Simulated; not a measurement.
The cost of calculations on C2GeP

C2GeP (SMILES [C+]1=[C]2[P]=[Ge]12) has 4 atoms, and is taken here with a charge of +1 and with spin multiplicity 1. A run at the r²SCAN-D4/def2-SVP level (78 basis functions) took 2.4 s, on 1 thread of an Arm Neoverse V1. Every run below took under ten seconds.

Neighbour distances: Ge–P 2.55 Å, Ge–C 2.16 to 2.17 Å, C–P 1.68 Å, C–C 1.30 Å. Single points, run with an electronic-structure code. Hardware for each run: 1 thread of an Arm Neoverse V1.

Method     Basis                    Energy (hartree)  HOMO–LUMO gap (eV)  Wall time  Notes
r²SCAN-D4  def2-SVP (78 functions)  −2493.60897       0.81                2.4 s      no search from other starts
HF         STO-3G (37 functions)    −2463.09417       –                   0.28 s

No ratio is drawn from the two times, since the runs differ in settings.

The r²SCAN-D4/def2-SVP run was launched with:
    dft run input.yaml --threads 1 --pin off --max-ram 2610MiB --events-out events.jsonl --progress --plain --runs-dir runs

Each time is the wall time of a single run on a host shared with other jobs, which makes it rough. The program was a development build of December 2026, and later builds may differ in speed. Unless noted, its times include a search for a lower state from other starts. The results hold for the settings shown, and need not be converged.
